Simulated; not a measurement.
The cost of calculations on CPS

CPS (SMILES C1#P=[S+]1) has 3 atoms, and is taken here with a charge of +1 and with spin multiplicity 1. A run at the CCSD(T)/def2-TZVPP level (115 basis functions) took 26 s, on 1 thread of an Intel Xeon at 2.5 GHz (Skylake/Cascade Lake).

Neighbour distances: P–S 2.04 Å, C–S 1.69 Å, C–P 1.79 Å. Single points, run with an electronic-structure code. Hardware for each run: 1 thread of an Intel Xeon at 2.5 GHz (Skylake/Cascade Lake).

Method     Basis                    Energy (hartree)  Wall time  Notes
r²SCAN-D4  def2-SVP (50 functions)  −776.84424        2.1 s      no search from other starts
HF         STO-3G (23 functions)    −767.12216        1.3 s

No ratio is drawn from the two times, since the runs differ in settings.

Another geometry was used too. Neighbour distances: P–S 2.02 Å, C–S 1.76 Å, C–P 1.86 Å. Single point, run with an electronic-structure code. Settings: def2-TZVPP (115 functions). CCSD(T) (11 frozen orbitals) took 26 s on 1 thread of an Intel Xeon at 2.5 GHz (Skylake/Cascade Lake). Result: energy −776.23167 hartree, correlation energy −0.48238 hartree.

The CCSD(T)/def2-TZVPP run was launched with:
    dft run input.yaml --threads 1 --pin off --max-ram 2610MiB --events-out events.jsonl --progress --plain --runs-dir runs

Each time is the wall time of a single run on a host shared with other jobs, which makes it rough. The times of the program are those of a development build of December 2026. Unless noted, its times include a search for a lower state from other starts. The results hold for the settings shown, and need not be converged.
